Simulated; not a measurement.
# How long does CCSD(T) take for CH5AlSeSn?

CH5AlSeSn has 9 atoms, and is taken here as neutral and with spin multiplicity 1. A run at the CCSD(T)/def2-SVP level (115 basis functions) needed 25 s, on 2 threads of an Arm Neoverse V1.

Neighbour distances include: Sn–Se 2.68 Å, Al–Sn 2.65 Å, Al–Se 2.32 Å, Al–C 1.94 Å. Single points, run with an electronic-structure code. Settings: core potential. Hardware for each run: 2 threads of an Arm Neoverse V1.
- PBE0 (def2-TZVPD, 238 functions; also forces): 20 s; energy −2899.06306 hartree, HOMO–LUMO gap 4.37 eV, dipole 2.74 D
- MP2 (def2-TZVPP, 241 functions; 19 frozen orbitals): 13 s; energy −2896.84151 hartree, correlation energy −0.85213 hartree
- CCSD(T) (def2-SVP, 115 functions; 19 frozen orbitals): 25 s; energy −2896.16018 hartree, correlation energy −0.60789 hartree

No ratio to PBE0/def2-TZVPD is drawn for MP2/def2-TZVPP or CCSD(T)/def2-SVP, since the runs differ in settings.

The CCSD(T)/def2-SVP run was launched with `dft run input.yaml --threads 2 --pin off --max-ram 4350MiB --events-out events.jsonl --progress --plain --runs-dir runs`.

Each time is the wall time of a single run on a shared host, where other jobs can slow it. The times of the program are those of a development build of December 2026. Unless noted, its times include a search for a lower state from other starts. The results hold for the settings shown, and need not be converged.
